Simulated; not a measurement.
# What PBE and CCSD(T) cost for PO

PO has 2 atoms, and is taken here with a charge of −1 and with spin multiplicity 3, which need not be its ground state. A run at the CCSD(T)/def2-QZVPPD level (136 basis functions) took 19 s, on 2 threads of an Intel Xeon Platinum 8175M (Skylake). Every run below took under a minute.

Neighbour distances: P–O 1.54 Å. Single points, run with an electronic-structure code. Settings: unrestricted. Each one ran with 2 threads of an Intel Xeon Platinum 8175M (Skylake).

| Method | Basis | Energy (hartree) | Correlation energy (hartree) | Wall time | Notes |
| --- | --- | --- | --- | --- | --- |
| LDA | def2-TZVPPD | −414.83696 | – | 0.76 s |  |
| PBE-D4 | def2-TZVPPD | −416.39843 | – | 1.4 s |  |
| r²SCAN-D4 | def2-TZVPPD | −416.56812 | – | 2.4 s |  |
| B3LYP-D4 | def2-TZVPPD | −416.64948 | – | 1.8 s |  |
| PBE0-D4 | def2-SVPD (47 functions) | −416.20385 | – | 1.0 s |  |
| ωB97M-V | def2-TZVPPD | −416.58637 | – | 4.3 s |  |
| B2PLYP | def2-TZVPPD | −416.46026 | – | 2.4 s | 6 frozen orbitals |
| CCSD(T) | def2-TZVPPD | −416.04032 | −0.39195 | 5.0 s | 6 frozen orbitals |
| CCSD(T) | def2-QZVPPD (136 functions) | −416.08166 | −0.41889 | 19 s | 6 frozen orbitals |

No ratio to PBE-D4/def2-TZVPPD is drawn for the higher levels, because of different settings or searches for a lower state.

The CCSD(T)/def2-QZVPPD run was launched with `dft run input.yaml --threads 2 --pin off --max-ram 5120MiB --backend cpu --events-out ev --progress --plain --runs-dir out`.

Each time is the wall time of a single run on a host shared with other jobs, which makes it rough. The times of the program are those of a development build of December 2026. Unless noted, its times include a search for a lower state from other starts. The results hold for the settings shown, and need not be converged.
